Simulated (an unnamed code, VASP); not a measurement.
In2GaN3: results and run times by method

The system is a crystal of composition In2GaN3. A run at the HSE06 level (6 atoms, 6×6×2 k mesh) finished in 46 s in the unnamed code, on 4 threads of an Arm Neoverse V2.

Cell: 6 atoms, space group P3m1, edges of 3.415, 3.415 and 8.423 Å, angles of 90°, 90° and 120°, 14.18 Å³ per atom. Single points with forces, stress and bands on a path, computed with the unnamed code. Settings: no spin polarisation. Each one ran with 4 threads of an Arm Neoverse V2.

Method  Basis        k mesh   Gap (eV)  Pressure (GPa)  Largest force (eV/Å)  Wall time  Notes
PBE     PAW, 420 eV  12×12×4  none      4.5             0.136                 6.0 s
r²SCAN  PAW, 500 eV  12×12×4  0.25      0.0             0.004                 12 s       also fields on a grid
HSE06   PAW, 420 eV  6×6×2    0.93      −1.1            0.136                 46 s

No ratio to PBE is drawn for r²SCAN or HSE06, since the runs differ in settings.

The cell is the same as above. Single points with forces and stress, computed with VASP 6.6.1. Settings: no spin polarisation.

Method  Basis                        k mesh   Gap (eV)  Pressure (GPa)  Largest force (eV/Å)  Notes
PBE     PAW (Ga_d, In_d, N), 600 eV  12×12×4  none      4.6             0.111
r²SCAN  PAW (Ga_d, In_d, N), 660 eV  12×12×4  0.26      0.6             0.035                 also fields on a grid
HSE06   PAW (Ga_d, In_d, N), 520 eV  6×6×2    0.92      −0.8            0.124

Starting cell: 6 atoms, space group P3m1, edges of 3.453, 3.453 and 8.503 Å, angles of 90°, 90° and 120°, 14.63 Å³ per atom. Relaxation of cell and atoms, computed with the unnamed code. Settings: plane waves to 500 eV with PAW; a 12×12×4 k mesh; no spin polarisation. r²SCAN took 42 s on 4 threads of an Arm Neoverse V2. Result: relaxed volume 14.18 Å³/atom, gap 0.25 eV.

The HSE06 (unnamed code) run was launched with:
    dft run input.yaml --threads 4 --pin off --max-ram 6451MiB --backend cpu --events-out ev --progress --plain --runs-dir out

Each time is the wall time of a single run on a host shared with other jobs, which makes it rough. The times of the unnamed code are those of a development build of December 2026. Gaps are read on the k mesh, which can miss the band edges. Results belong to these settings; their convergence is not shown here.
